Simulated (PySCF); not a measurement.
# How long does r²SCAN take for TlNH3?

TlNH3 has 5 atoms, and is taken here with a charge of +3 and with spin multiplicity 1. A run at the r²SCAN level (55 basis functions) finished in 1.7 s in PySCF, on 2 threads of an Arm Neoverse V2, building on an earlier run.

Neighbour distances: Tl–N 2.48 Å, N–H 1.06 Å. Single points with forces, computed with PySCF 2.14.0. Settings: Tl def2-SVP with ECP60, N def2-SVP, H def2-SVP (55 functions); density fitting; started from an earlier run. Each one ran with 2 threads of an Arm Neoverse V2.

| Method | Energy (hartree) | HOMO–LUMO gap (eV) | Wall time |
| --- | --- | --- | --- |
| TPSS | −227.36446 | 3.08 | 1.8 s |
| r²SCAN | −227.43497 | 3.24 | 1.7 s |

No ratio is drawn from the two times, because of a start from an earlier run.

The r²SCAN run was launched with `OMP_NUM_THREADS=2 python run.py`.

Each time is the wall time of a single run on a shared host, where other jobs can slow it. Results belong to these settings; their convergence is not shown here.
